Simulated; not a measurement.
# How long does RPA@PBE take for Zn5O5?

Zn5O5 has 10 atoms, and is taken here with a charge of +1 and with spin multiplicity 2. A run at the RPA@PBE/def2-SVP level (225 basis functions) needed 18 s, on 4 threads of an Arm Neoverse V2, building on an earlier run. Every run below took under a minute.

Neighbour distances: Zn–Zn 2.35 to 3.02 Å, Zn–O 1.79 to 2.25 Å, O–O 1.31 to 1.44 Å. Single points, run with an electronic-structure code. Settings: unrestricted; no search from other starts. Hardware for each run: 4 threads of an Arm Neoverse V2.

| Method | Basis | Energy (hartree) | Correlation energy (hartree) | Wall time | Notes |
| --- | --- | --- | --- | --- | --- |
| PBE-D4 | def2-SVP (225 functions) | −9269.49633 | – | 11 s | started from an earlier run |
| revPBE-D4 | def2-SVP (225 functions) | −9270.50324 | – | 10 s | started from an earlier run |
| r²SCAN-D4 | def2-SVP (225 functions) | −9270.96289 | – | 29 s | started from an earlier run; also forces |
| HF | 6-31G (180 functions) | −9261.31249 | – | 18 s |  |
| B3LYP-D4 | 6-31G (180 functions) | −9271.29741 | – | 16 s |  |
| PBE0-D4 | def2-SVP (225 functions) | −9269.56970 | – | 19 s | started from an earlier run |
| PBE-QIDH | def2-SVP (225 functions) | −9267.83558 | – | 29 s | 50 frozen orbitals; started from an earlier run |
| MP2 | def2-SVP (225 functions) | −9263.84767 | −2.40892 | 27 s | 50 frozen orbitals; started from an earlier run |
| RPA@PBE | def2-SVP (225 functions) | −9264.50106 | −3.27254 | 18 s | 50 frozen orbitals; started from an earlier run |

At the same numerical settings on the same kind of machine, B3LYP-D4/6-31G took about 0.89 times as long as HF/6-31G. A ratio under one can come from fewer iterations or a quieter host. No ratio to HF/6-31G is drawn for the other higher levels, since the runs differ in settings.

The RPA@PBE/def2-SVP run was launched with `dft run in.yaml --threads 4 --pin off --events-out ev --progress --plain --max-ram 6963MiB`.

Each time is the wall time of a single run on a host shared with other jobs, which makes it rough. The program was a development build of December 2026, and later builds may differ in speed. Results belong to these settings; their convergence is not shown here.
